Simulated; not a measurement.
How long does CCSD(T) take for C6H6O2?

C6H6O2 has 14 atoms, and is taken here with a charge of +1 and with spin multiplicity 2. A run at the CCSD(T)/def2-TZVPP level (332 basis functions) finished in 61 s, on one NVIDIA H100 GPU and 2 threads of an AMD EPYC 7R13 (Zen 3). Every run below took under five minutes.

Neighbour distances: C–O 1.35 to 1.37 Å, C–C 1.38 to 1.40 Å, O–H 0.96 Å, C–H 1.08 to 1.09 Å. Single points, run with an electronic-structure code. Settings: unrestricted. Each one ran with one NVIDIA H100 GPU and 2 threads of an AMD EPYC 7R13 (Zen 3).

Method     Basis                       Energy (hartree)  Correlation energy (hartree)  Wall time  Notes
PBE-D4     def2-TZVPP (332 functions)  −382.11712        –                             5.5 s
r²SCAN-D4  def2-TZVPP (332 functions)  −382.35431        –                             4.5 s
B3LYP-D4   def2-TZVPP (332 functions)  −382.57580        –                             3.4 s
PBE0-D4    def2-TZVPP (332 functions)  −382.12734        –                             3.1 s
ωB97M-V    def2-TZVPP (332 functions)  −382.41657        –                             12 s
B2PLYP     def2-TZVPP (332 functions)  −382.24900        –                             6.0 s      8 frozen orbitals
MP2        def2-QZVPP (636 functions)  −381.77950        −1.45179                      9.0 s      8 frozen orbitals
CCSD(T)    def2-TZVPP (332 functions)  −381.77388        −1.46238                      61 s       8 frozen orbitals

No ratio to PBE-D4/def2-TZVPP is drawn for the higher levels, because of different settings or searches for a lower state. ⟨S²⟩ of the unrestricted determinant reaches 0.92, against 0.75 for a pure spin state.

The CCSD(T)/def2-TZVPP run was launched with:
    dft run in.yaml --threads 2 --pin off --events-out ev --progress --plain --max-ram 22528MiB --backend cuda --devices 0, --max-vram 18GiB

Each time is the wall time of a single run on a host shared with other jobs, which makes it rough. Other jobs may have used the GPU too. The times of the program are those of a development build of December 2026. Unless noted, its times include a search for a lower state from other starts. The results hold for the settings shown, and need not be converged.
